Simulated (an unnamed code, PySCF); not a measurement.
# C3H3N3: results and run times by method

C3H3N3 (SMILES c1ncncn1) has 9 atoms, and is taken here as neutral and with spin multiplicity 1. A run at the CCSD(T)/def2-TZVPP level (228 basis functions) finished in 14 s in the unnamed code, on 4 threads of an Intel Xeon 6975P-C (Granite Rapids).

Neighbour distances: C–N 1.33 Å, C–H 1.09 Å. Single points, run with the unnamed code. Hardware for each run: 4 threads of an Intel Xeon 6975P-C (Granite Rapids).

| Method | Basis | Energy (hartree) | Correlation energy (hartree) | HOMO–LUMO gap (eV) | Wall time | Notes |
| --- | --- | --- | --- | --- | --- | --- |
| LDA | def2-TZVPP (228 functions) | −278.10368 | – | 3.72 | 0.65 s |  |
| BLYP-D4 | def2-TZVPP (228 functions) | −280.41162 | – | 3.92 | 0.90 s |  |
| B97M-V | def2-TZVPP (228 functions) | −280.45013 | – | 4.67 | 2.8 s |  |
| r²SCAN-D4 | def2-TZVPP (228 functions) | −280.31817 | – | 4.38 | 1.8 s | also forces |
| CAM-B3LYP-D4 | def2-TZVPP (228 functions) | −280.34487 | – | 9.10 | 1.5 s |  |
| HSE06-D4 | def2-TZVPP (228 functions) | −280.14005 | – | 5.68 | 1.3 s |  |
| PBE0-D4 | def2-TZVPP (228 functions) | −280.15456 | – | 6.48 | 1.1 s |  |
| PBE-QIDH | def2-TZVPP (228 functions) | −280.09843 | – | – | 2.5 s | 6 frozen orbitals |
| MP2 | def2-QZVPP (432 functions) | −279.91820 | −1.10758 | – | 11 s | 6 frozen orbitals |
| RPA@PBE | def2-TZVPP (228 functions) | −280.34150 | −1.60189 | – | 2.3 s | 6 frozen orbitals |
| CCSD(T) | def2-TZVPP (228 functions) | −279.90157 | −1.10279 | – | 14 s | 6 frozen orbitals |

At the same numerical settings on the same kind of machine, PBE-QIDH/def2-TZVPP took about as long as B97M-V/def2-TZVPP, RPA@PBE/def2-TZVPP about 0.84 times as long and CCSD(T)/def2-TZVPP about 5.1 times as long. A ratio under one can come from fewer iterations or a quieter host. No ratio to B97M-V/def2-TZVPP is drawn for MP2/def2-QZVPP, since the runs differ in settings.

Another geometry was used too. Neighbour distances: C–N 1.33 Å, C–H 1.10 Å. Single points, computed with PySCF 2.14.0 (with in-house routines). Settings: def2-TZVP (204 functions); density fitting. Each one ran with 1 thread of an Arm Neoverse V2.

| Method | Energy (hartree) | HOMO–LUMO gap (eV) |
| --- | --- | --- |
| PBE-D3(BJ) | −280.14960 | 3.82 |
| r²SCAN-D3(BJ) | −280.31706 | 4.34 |
| HF | −278.79611 | 14.35 |
| HSE06 | −280.17109 | 5.65 |

The CCSD(T)/def2-TZVPP run was launched with `dft run in.yaml --threads 4 --pin off --events-out ev --progress --plain --max-ram 10444MiB`.

Times are wall-clock times, each measured once on a shared host, where other jobs can slow it. The unnamed code was a development build of December 2026, and later builds may differ in speed. Unless noted, its times include a search for a lower state from other starts. Results belong to these settings; their convergence is not shown here.
